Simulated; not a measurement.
# What PBE and r²SCAN cost for Ca7H12Cl2

The system is a periodic cell of composition Ca7H12Cl2. A run at the r²SCAN level (21 atoms, 4×4×8 k mesh) took 89 s, on 1 thread of an Arm Neoverse V2. Every run below took under five minutes.

Cell: 21 atoms, space group P-6, edges of 9.315, 9.315 and 3.672 Å, angles of 90°, 90° and 120°, 13.14 Å³ per atom. Single points with forces, stress, populations and field gradients, run with an electronic-structure code. Settings: a 4×4×8 k mesh; no spin polarisation. Hardware for each run: 1 thread of an Arm Neoverse V2.
- PBE (plane waves to 420 eV with PAW; also fields on a grid): 47 s; gap 3.73 eV, pressure 0.2 GPa, largest force 0.036 eV/Å
- r²SCAN (plane waves to 500 eV with PAW): 89 s; gap 4.25 eV, pressure −0.3 GPa, largest force 0.021 eV/Å

No ratio is drawn from the two times, since the runs differ in settings.

The r²SCAN run was launched with `dft run input.yaml --threads 1 --pin off --max-ram 2560MiB --backend cpu --events-out ev --progress --plain --runs-dir out`.

Times are wall-clock times, each measured once on a shared host, where other jobs can slow it. The program was a development build of December 2026, and later builds may differ in speed. Gaps are read on the k mesh, which can miss the band edges. The results hold for the settings shown, and need not be converged.
